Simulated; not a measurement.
# The cost of calculations on AsF

AsF has 2 atoms, and is taken here with a charge of −1 and with spin multiplicity 2. A run at the CCSDT(Q)/aug-cc-pVDZ level (59 basis functions) needed 93 s, on 1 thread of an Arm Neoverse V1. Every run below took under five minutes.

Neighbour distances: As–F 1.85 Å. Single points, computed with an electronic-structure code. Settings: unrestricted.

| Method | Basis | Energy (hartree) | Correlation energy (hartree) | Wall time | Hardware | Notes |
| --- | --- | --- | --- | --- | --- | --- |
| BLYP | aug-cc-pVDZ (59 functions) | −2335.76438 | – | 7.5 s | 1 thread, Arm Neoverse V1 |  |
| PBE | aug-cc-pVDZ (59 functions) | −2335.28825 | – | 6.0 s | 1 thread, Arm Neoverse V1 |  |
| r²SCAN | aug-cc-pVDZ (59 functions) | −2335.66039 | – | 6.0 s | 1 thread, Arm Neoverse V1 |  |
| HF | aug-cc-pVDZ (59 functions) | −2333.62899 | – | 3.7 s | 1 thread, Arm Neoverse V1 |  |
| B3LYP | aug-cc-pVDZ (59 functions) | −2335.76097 | – | 3.1 s | 1 thread, Arm Neoverse V1 |  |
| PBE0 | aug-cc-pVDZ (59 functions) | −2335.34701 | – | 2.1 s | 1 thread, Arm Neoverse V1 |  |
| ωB97M-V | aug-cc-pVDZ (59 functions) | −2335.57150 | – | 8.0 s | 1 thread, Arm Neoverse V1 |  |
| B2PLYP | aug-cc-pVDZ (59 functions) | −2335.23279 | – | 3.3 s | 1 thread, Arm Neoverse V1 | 15 frozen orbitals |
| RPA@PBE | aug-cc-pVDZ (59 functions) | −2334.08051 | −0.48400 | 12 s | 1 thread, Arm Neoverse V1 | 15 frozen orbitals |
| BCCD | aug-cc-pVDZ (59 functions) | −2333.94736 | −0.31837 | 25 s | 1 thread, Arm Neoverse V1 | 15 frozen orbitals |
| CCSD(T) | aug-cc-pVDZ (59 functions) | −2333.95811 | −0.32912 | 23 s | 1 thread, Arm Neoverse V1 | 15 frozen orbitals |
| CCSD(T) | aug-cc-pVTZ (105 functions) | −2334.13681 | −0.41098 | 35 s | 1 × NVIDIA H100 + 2 threads, AMD EPYC 7R13 (Zen 3) | 15 frozen orbitals; also forces |
| CCSDT(Q) | aug-cc-pVDZ (59 functions) | −2333.95968 | −0.33069 | 93 s | 1 thread, Arm Neoverse V1 | 15 frozen orbitals |

No ratio to PBE/aug-cc-pVDZ is drawn for the higher levels, because of different hardware or settings or searches for a lower state. The highest filled level lies above zero in at least one run, where the extra charge is then held only by the finite basis. CCSDT(Q)/aug-cc-pVDZ lies 1.57 millihartree below CCSD(T)/aug-cc-pVDZ.

The CCSDT(Q)/aug-cc-pVDZ run was launched with `dft run in.yaml --threads 1 --pin off --events-out ev --progress --plain --max-ram 2393MiB`.

Each time is the wall time of a single run on a host shared with other jobs, which makes it rough. Other jobs may have used the GPU too. The program was a development build of December 2026, and later builds may differ in speed. Unless noted, its times include a search for a lower state from other starts. The results hold for the settings shown, and need not be converged.
